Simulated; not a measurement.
# The cost of calculations on SnNO2F

SnNO2F has 5 atoms, and is taken here as neutral and with spin multiplicity 1. A run at the r²SCAN-D4/def2-SVP level (82 basis functions) finished in 1.1 s, on 1 thread of an Intel Xeon 6975P-C (Granite Rapids). Every run below took under ten seconds.

Neighbour distances: Sn–F 2.09 Å, Sn–O 2.01 Å, N–O 1.12 Å. No bond of normal length joins SnOF and NO, which come within 1.69 Å. Single points, computed with an electronic-structure code. Each run used 1 thread of an Intel Xeon 6975P-C (Granite Rapids).

| Method | Basis | Energy (hartree) | Wall time | Notes |
| --- | --- | --- | --- | --- |
| r²SCAN-D4 | def2-SVP (82 functions) | −518.92999 | 1.1 s | no search from other starts; core potential |
| HF | STO-3G (47 functions) | −6262.52411 | 0.67 s |  |

No ratio is drawn from the two times, since the runs differ in settings.

The r²SCAN-D4/def2-SVP run was launched with `dft run input.yaml --threads 1 --pin off --max-ram 2610MiB --events-out events.jsonl --progress --plain --runs-dir runs`.

Times are wall-clock times, each measured once on a shared host, where other jobs can slow it. The program was a development build of December 2026, and later builds may differ in speed. Unless noted, its times include a search for a lower state from other starts. The results hold for the settings shown, and need not be converged.
